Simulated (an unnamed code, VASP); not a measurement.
# GeTeI6 at 2 levels of theory: results, times and hardware

The system is a crystal of composition GeTeI6. A relaxation of cell and atoms at the r²SCAN+rVV10 level (8 atoms, 4×4×4 k mesh) needed 1.7 min in the unnamed code, on 4 threads of an Arm Neoverse N1.

Starting cell: 8 atoms, space group Fm-3m, edges of 8.212 Å, angles of 60°, 48.96 Å³ per atom. Relaxation of cell and atoms, run with the unnamed code. Further output: fields on a grid. Settings: plane waves to 500 eV with PAW; a 4×4×4 k mesh; no spin polarisation. r²SCAN+rVV10 took 1.7 min on 4 threads of an Arm Neoverse N1. Result: relaxed volume 49.55 Å³/atom, no gap.

The cell is the same as at the start above. Single point with forces, stress and fields on a grid, run with VASP 6.6.1. Settings: plane waves to 500 eV with PAW (Ge_d, I, Te); a 4×4×4 k mesh; no spin polarisation; PBEsol with 1 MPI rank on an AMD EPYC (Zen 5). Result: no gap, pressure 0.0 GPa.

The r²SCAN+rVV10 run was launched with `dft run input.yaml --threads 4 --pin off --max-ram 4608MiB --backend cpu --events-out ev --progress --plain --runs-dir out`.

Times are wall-clock times, each measured once on a host shared with other jobs, which makes it rough. The unnamed code was a development build of December 2026, and later builds may differ in speed. Results belong to these settings; their convergence is not shown here.
